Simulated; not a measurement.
# YNH2F2 at 2 levels of theory: results, times and hardware

YNH2F2 has 6 atoms, and is taken here as neutral and with spin multiplicity 1. A run at the r²SCAN-D4/def2-SVP level (83 basis functions) needed 1.2 s, on 2 threads of an Intel Xeon Platinum 8488C (Sapphire Rapids). Every run below took under ten seconds.

Neighbour distances: Y–F 1.92 to 1.93 Å, Y–N 2.06 Å, Y–H 2.64 Å, N–H 1.02 Å. Single points, run with an electronic-structure code. Each run used 2 threads of an Intel Xeon Platinum 8488C (Sapphire Rapids).
- r²SCAN-D4 (def2-SVP, 83 functions; no search from other starts; core potential): 1.2 s; energy −293.85352 hartree, HOMO–LUMO gap 3.52 eV
- HF (STO-3G, 44 functions): 0.34 s; energy −3548.62082 hartree

No ratio is drawn from the two times, since the runs differ in settings.

The r²SCAN-D4/def2-SVP run was launched with `dft run input.yaml --threads 2 --pin off --max-ram 5220MiB --events-out events.jsonl --progress --plain --runs-dir runs`.

Times are wall-clock times, each measured once on a shared host, where other jobs can slow it. The program was a development build of December 2026, and later builds may differ in speed. Unless noted, its times include a search for a lower state from other starts. Results belong to these settings; their convergence is not shown here.
